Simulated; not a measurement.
# CH8OSiSn at 2 levels of theory: results, times and hardware

CH8OSiSn has 12 atoms, and is taken here as neutral and with spin multiplicity 1. A run at the r²SCAN-D4/def2-SVP level (112 basis functions) took 1.1 s, on 2 threads of an Intel Xeon Gold 6455B (Sapphire Rapids). Every run below took under ten seconds.

Neighbour distances include: Sn–C 2.26 Å, Si–O 1.64 Å, Sn–H 1.85 Å, Si–H 1.45 to 1.46 Å. No bond of normal length joins CH4Sn and SiH4O, which come within 2.54 Å. Single points, run with an electronic-structure code. Hardware for each run: 2 threads of an Intel Xeon Gold 6455B (Sapphire Rapids).
- r²SCAN-D4 (def2-SVP, 112 functions; no search from other starts; core potential): 1.1 s; energy −621.73298 hartree, HOMO–LUMO gap 3.01 eV
- HF (STO-3G, 54 functions): 0.36 s; energy −6364.76429 hartree

No cost ratio is given, since the runs differ in settings.

The r²SCAN-D4/def2-SVP run was launched with `dft run input.yaml --threads 2 --pin off --max-ram 4350MiB --events-out events.jsonl --progress --plain --runs-dir runs`.

Times are wall-clock times, each measured once on a host shared with other jobs, which makes it rough. The times of the program are those of a development build of December 2026. Unless noted, its times include a search for a lower state from other starts. Results belong to these settings; their convergence is not shown here.
